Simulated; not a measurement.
# C6H6F2O4Ti at 3 levels of theory: results, times and hardware

C6H6F2O4Ti has 19 atoms, and is taken here as neutral and with spin multiplicity 3, which need not be its ground state. A run at the PBE0-D4/def2-SVP level (229 basis functions) finished in 22 s, on 4 threads of an Arm Neoverse V1. Every run below took under a minute.

Neighbour distances include: Ti–F 1.76 Å, Ti–O 1.97 to 2.12 Å, C–O 1.26 to 1.28 Å, C–C 1.40 to 1.42 Å. Single points, run with an electronic-structure code. Settings: def2-SVP (229 functions); unrestricted; no search from other starts. Each run used 4 threads of an Arm Neoverse V1.
- PBE-D4 (started from an earlier run): 16 s; energy −1580.84092 hartree
- r²SCAN-D4 (started from an earlier run): 30 s; energy −1581.43916 hartree
- PBE0-D4: 22 s; energy −1580.82461 hartree

No ratio to PBE-D4 is drawn for r²SCAN-D4 or PBE0-D4, because of different settings or a start from an earlier run.

The PBE0-D4 run was launched with `dft run in.yaml --threads 4 --pin off --events-out ev --progress --plain --max-ram 6963MiB`.

Times are wall-clock times, each measured once on a shared host, where other jobs can slow it. The times of the program are those of a development build of December 2026. Results belong to these settings; their convergence is not shown here.
